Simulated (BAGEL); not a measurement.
# C2H2NO2 at 3 levels of theory: results, times and hardware

C2H2NO2 (SMILES N=CC(=O)[O-]) has 7 atoms, and is taken here with a charge of −1 and with spin multiplicity 1. A run at the B3LYP/cc-pVDZ level (80 basis functions) needed 7.5 s in BAGEL, on 1 thread of an Arm Neoverse V2.

Neighbour distances include: C–O 1.24 Å, C–N 1.26 Å, C–C 1.55 Å, N–H 1.03 Å. Single points, computed with BAGEL 1.2.2. Settings: cc-pVDZ (80 functions); density fitting with qzvpp-jkfit. Each run used 1 thread of an Arm Neoverse V2.

| Method | Energy (hartree) | HOMO–LUMO gap (eV) | Wall time |
| --- | --- | --- | --- |
| HF | −281.11196 | 13.59 | 1.1 s |
| B3LYP | −282.66220 | 4.87 | 7.5 s |
| PBE0 | −282.35637 | 5.37 | 7.2 s |

No ratio to HF is drawn for B3LYP or PBE0, because of a very short run.

The B3LYP run was launched with `BAGEL_NUM_THREADS=1 BAGEL input.json > input.out`.

Times are wall-clock times, each measured once on a shared host, where other jobs can slow it. The results hold for the settings shown, and need not be converged.
